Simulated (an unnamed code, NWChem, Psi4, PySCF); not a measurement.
# TlBr: results and run times by method

TlBr (SMILES [Br][Tl]) has 2 atoms, and is taken here as neutral and with spin multiplicity 1.

Neighbour distances: Tl–Br 2.62 Å. Single points, computed with the unnamed code. Settings: def2-TZVPPD; core potential.

| Method | Energy (hartree) | Correlation energy (hartree) | HOMO–LUMO gap (eV) | Wall time | Hardware | Notes |
| --- | --- | --- | --- | --- | --- | --- |
| PBE | −2746.40967 | – | 3.82 | 7.8 s | 1 thread, Arm Neoverse V1 |  |
| SVWN5 | −2742.98091 | – | 3.80 | 7.2 s | 1 thread, Arm Neoverse V1 |  |
| r²SCAN | −2746.82399 | – | 4.34 | 14 s | 1 thread, Arm Neoverse V1 |  |
| HF | −2744.02081 | – | 9.74 | 4.8 s | 1 thread, Arm Neoverse V1 |  |
| HSE06 | −2746.46425 | – | 4.71 | 11 s | 1 thread, Arm Neoverse V1 |  |
| PBE0 | −2746.46024 | – | 5.44 | 11 s | 1 thread, Arm Neoverse V1 |  |
| ωB97M-V | −2746.53399 | – | 8.84 | 72 s | 1 thread, Arm Neoverse V1 |  |
| B2PLYP | −2746.15337 | – | – | 13 s | 1 thread, Arm Neoverse V1 | 13 frozen orbitals |
| MP2 | −2744.65862 | −0.63780 | – | 5.7 s | 1 thread, Arm Neoverse V1 | 13 frozen orbitals |
| RPA@PBE | −2744.84288 | −0.85559 | – | 13 s | 1 thread, Arm Neoverse V1 | 13 frozen orbitals |
| CCSD(T) | −2744.65276 | – | – | 5.6 s | 4 threads, Arm Neoverse V1 |  |

With matching settings and hardware, MP2 took about 0.73 times as long as PBE. A ratio under one can come from fewer iterations or a quieter host. No ratio to PBE is drawn for the other higher levels, because of different hardware or possibly different loads on the hosts.

The geometry is the same as above. Single points, computed with Psi4 1.11. Settings: def2-TZVPPD (113 functions); core potential.

| Method | Energy (hartree) | Correlation energy (hartree) | HOMO–LUMO gap (eV) | Dipole (D) | Notes |
| --- | --- | --- | --- | --- | --- |
| PBE | −2746.40967 | – | 3.82 | 4.17 |  |
| r²SCAN | −2746.82446 | – | 4.34 | 4.30 |  |
| HF | −2744.02081 | – | 9.74 | 4.72 |  |
| ωB97M-V | −2746.53393 | – | 8.84 | 4.55 |  |
| DSD-PBEP86 | −2745.54775 | – | – | – | 13 frozen orbitals; density fitting for correlation |
| MP2 | −2744.65862 | −0.63780 | – | – | 13 frozen orbitals |
| MP3 | −2744.62673 | −0.60592 | – | – | 13 frozen orbitals |
| CCSD | −2744.63520 | −0.61439 | – | – | 13 frozen orbitals |

No ratio to PBE is drawn for the higher levels, since the runs differ in hardware or settings. MP2 gives 104 % of the correlation energy of CCSD.

The geometry is the same as above. Single points, run with NWChem 7.3.0. Settings: def2-TZVPPD (113 functions); core potential.

| Method | Energy (hartree) | Correlation energy (hartree) | HOMO–LUMO gap (eV) | Dipole (D) | Notes |
| --- | --- | --- | --- | --- | --- |
| PBE | −2746.40967 | – | 3.82 | 4.17 | also forces |
| r²SCAN | −2746.82399 | – | 4.34 | 4.30 | also forces |
| HF | −2744.02081 | – | – | – | also forces |
| B3LYP | −2746.85382 | – | – | 4.37 | also forces |
| B2PLYP | −2746.15337 | – | – | – | 13 frozen orbitals |
| MP2 | −2744.65862 | −0.63780 | – | – | 13 frozen orbitals; also forces |
| CCSD(T) | −2744.65276 | −0.63195 | – | – | 13 frozen orbitals |

At the same numerical settings on the same kind of machine, B3LYP took about as long as r²SCAN. No ratio to r²SCAN is drawn for B2PLYP, MP2 or CCSD(T), since the runs differ in hardware or settings. MP2 gives 101 % of the correlation energy of CCSD(T).

The geometry is the same as above. Single points, computed with PySCF 2.14.0. Settings: def2-TZVPPD (113 functions); core potential. Hardware for each run: 1 thread of an Intel Xeon at 2.5 GHz (Skylake/Cascade Lake).

| Method | Energy (hartree) | Correlation energy (hartree) | HOMO–LUMO gap (eV) | Dipole (D) | Notes |
| --- | --- | --- | --- | --- | --- |
| PBE | −2746.40967 | – | 3.82 | 4.17 |  |
| r²SCAN | −2746.82400 | – | 4.34 | 4.30 |  |
| PBE0 | −2746.46024 | – | 5.44 | 4.44 |  |
| B2PLYP | −2746.15337 | – | – | – | 13 frozen orbitals |
| CCSD(T) | −2744.65276 | −0.63195 | – | – | 13 frozen orbitals |

The CCSD(T) (NWChem) run was launched with `nwchem brtl.nw > brtl.out`.

Times are wall-clock times, each measured once on a shared host, where other jobs can slow it. The times of the unnamed code are those of a development build of December 2026. Unless noted, its times include a search for a lower state from other starts. The results hold for the settings shown, and need not be converged.
